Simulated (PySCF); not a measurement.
# C3N3Tl at 4 levels of theory: results, times and hardware

C3N3Tl has 7 atoms, and is taken here as neutral and with spin multiplicity 1. A run at the PBE0 level (110 basis functions) needed 15 s in PySCF, on 2 threads of an Arm Neoverse V1, building on an earlier run. Every run below took under a minute.

Neighbour distances: Tl–N 2.14 Å, C–N 1.19 Å. Single points with forces, run with PySCF 2.14.0. Settings: Tl def2-SVP with ECP60, N def2-SVP, C def2-SVP (110 functions); density fitting; started from an earlier run. Hardware for each run: 2 threads of an Arm Neoverse V1.

| Method | Energy (hartree) | HOMO–LUMO gap (eV) | Wall time |
| --- | --- | --- | --- |
| revPBE | −450.70530 | 2.42 | 10 s |
| r²SCAN | −450.60095 | 2.77 | 23 s |
| PBE0 | −450.34451 | 4.53 | 15 s |
| TPSSh | −450.64473 | 3.43 | 23 s |

No ratio to revPBE is drawn for r²SCAN, PBE0 or TPSSh, because of a start from an earlier run.

The PBE0 run was launched with `OMP_NUM_THREADS=2 python run.py`.

Times are wall-clock times, each measured once on a shared host, where other jobs can slow it. Results belong to these settings; their convergence is not shown here.
